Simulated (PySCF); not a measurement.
# How long does B3LYP take for C5H3BF3NS?

C5H3BF3NS (SMILES FC(F)(F)c1bncc(S)c1) has 14 atoms, and is taken here as neutral and with spin multiplicity 1. A run at the B3LYP/def2-SVP level (173 basis functions) finished in 12 s in PySCF, on 1 thread of an Intel Xeon Platinum 8581C (Emerald Rapids). Every run below took under a minute.

Neighbour distances include: C–S 1.77 Å, C–F 1.34 to 1.35 Å, C–N 1.32 Å, C–C 1.40 to 1.49 Å. Single point, run with PySCF 2.14.0 (with in-house routines). Settings: def2-SVP (173 functions); density fitting; continuum solvent, methanol. B3LYP took 12 s on 1 thread of an Intel Xeon Platinum 8581C (Emerald Rapids). Result: energy −969.09924 hartree, HOMO–LUMO gap 3.50 eV, dipole 2.94 D.

The geometry is the same as above. NMR calculation, computed with PySCF 2.14.0 (with in-house routines). Settings: pcSseg-1 (209 functions); density fitting; continuum solvent, methanol. KT3 took 23 s on 1 thread of an Intel Xeon Platinum 8581C (Emerald Rapids). Result: mean C shielding 57.4 ppm, mean H shielding 25.25 ppm, HOMO–LUMO gap 2.03 eV.

Times are wall-clock times, each measured once on a host shared with other jobs, which makes it rough. Results belong to these settings; their convergence is not shown here.
